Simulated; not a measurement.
Timings for CdZnO2: PBEsol and r²SCAN

The system is a periodic cell of composition CdZnO2. A run at the r²SCAN level (96 atoms, 1×1×1 shifted k mesh) finished in 5.9 s, on one NVIDIA GB200 GPU and 8 threads of an Arm Neoverse V2. Every run below took under a minute.

Cell: 96 atoms, space group P1, edges of 10.179, 12.085 and 10.682 Å, angles of 90°, 13.69 Å³ per atom. Single point with forces, populations and analysis of states, run with an electronic-structure code. Settings: plane waves to 500 eV with PAW; a 1×1×1 shifted k mesh; no spin polarisation; symmetry off. r²SCAN took 5.9 s on one NVIDIA GB200 GPU and 8 threads of an Arm Neoverse V2. Result: gap 1.50 eV, largest force 0.075 eV/Å.

Starting cell: 96 atoms, space group P1, edges of 10.279, 11.870 and 10.875 Å, angles of 90°, 13.82 Å³ per atom. Relaxation of the atoms and part of the cell, computed with an electronic-structure code. Further output: populations. Settings: plane waves to 420 eV with PAW; a 1×1×1 shifted k mesh; no spin polarisation; symmetry off. PBEsol took 10 s on one NVIDIA GB200 GPU and 8 threads of an Arm Neoverse V2. Result: relaxed volume 13.69 Å³/atom, gap 1.14 eV.

The r²SCAN run was launched with:
    dft run in.yaml --threads 8 --pin off --max-ram 118750MiB --runs-dir r --events-out ev --progress --plain --backend cuda --devices 0, --max-vram 170GiB

Each time is the wall time of a single run on a host shared with other jobs, which makes it rough. Other jobs may have used the GPU too. The program was a development build of December 2026, and later builds may differ in speed. Gaps are read on the k mesh, which can miss the band edges. The results hold for the settings shown, and need not be converged.
